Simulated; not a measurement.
# What PBE and PBE0 cost for C8H11ClS

C8H11ClS has 21 atoms, and is taken here with a charge of +1 and with spin multiplicity 2. A run at the PBE0-D4/def2-TZVP level (388 basis functions) took 2.8 min, on 4 threads of an Arm Neoverse V1. Every run below took under five minutes.

Neighbour distances: C–S 1.81 to 1.87 Å, C–C 1.40 Å, C–H 1.09 to 1.10 Å. No bond of normal length joins C8H11S and Cl, which come within 2.44 Å. Single points, computed with an electronic-structure code. Settings: def2-TZVP (388 functions); unrestricted; no search from other starts. Each one ran with 4 threads of an Arm Neoverse V1.

| Method | Energy (hartree) | Wall time | Notes |
| --- | --- | --- | --- |
| PBE-D4 | −1168.92071 | 44 s | started from an earlier run |
| CAM-B3LYP-D4 | −1169.52414 | 61 s | started from an earlier run |
| PBE0-D4 | −1169.01890 | 2.8 min |  |

No ratio to PBE-D4 is drawn for CAM-B3LYP-D4 or PBE0-D4, because of different settings or a start from an earlier run.

The PBE0-D4 run was launched with `dft run in.yaml --threads 4 --pin off --events-out ev --progress --plain --max-ram 6963MiB`.

Times are wall-clock times, each measured once on a host shared with other jobs, which makes it rough. The program was a development build of December 2026, and later builds may differ in speed. The results hold for the settings shown, and need not be converged.
